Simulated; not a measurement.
The cost of calculations on C4H5NO

C4H5NO (SMILES Cc1cnco1) has 11 atoms, and is taken here as neutral and with spin multiplicity 1. A run at the CCSD(T)/def2-SVP level (109 basis functions) needed 11 s, on 2 threads of an Arm Neoverse V2.

Neighbour distances: C–O 1.36 to 1.37 Å, C–N 1.29 to 1.38 Å, C–C 1.37 to 1.48 Å, C–H 1.09 to 1.10 Å. Single points, run with an electronic-structure code. Hardware for each run: 2 threads of an Arm Neoverse V2.

Method   Basis                       Energy (hartree)  Correlation energy (hartree)  Wall time  Notes
MP2      def2-TZVPP (256 functions)  −284.85861        −1.07452                      6.0 s      6 frozen orbitals
CCSD(T)  def2-SVP (109 functions)    −284.40243        −0.94312                      11 s       6 frozen orbitals

No cost ratio is given, since the runs differ in settings.

Another geometry was used too. Neighbour distances: C–O 1.34 to 1.36 Å, C–N 1.29 to 1.37 Å, C–C 1.36 to 1.48 Å, C–H 1.07 to 1.09 Å. Single point, computed with an electronic-structure code. Settings: def2-SVP (109 functions); no search from other starts. r²SCAN-D4 took 1.7 s on 2 threads of an Arm Neoverse V2. Result: energy −285.02447 hartree, HOMO–LUMO gap 5.31 eV.

The CCSD(T)/def2-SVP run was launched with:
    dft run input.yaml --threads 2 --pin off --max-ram 5220MiB --events-out events.jsonl --progress --plain --runs-dir runs

Times are wall-clock times, each measured once on a shared host, where other jobs can slow it. The program was a development build of December 2026, and later builds may differ in speed. Unless noted, its times include a search for a lower state from other starts. Results belong to these settings; their convergence is not shown here.
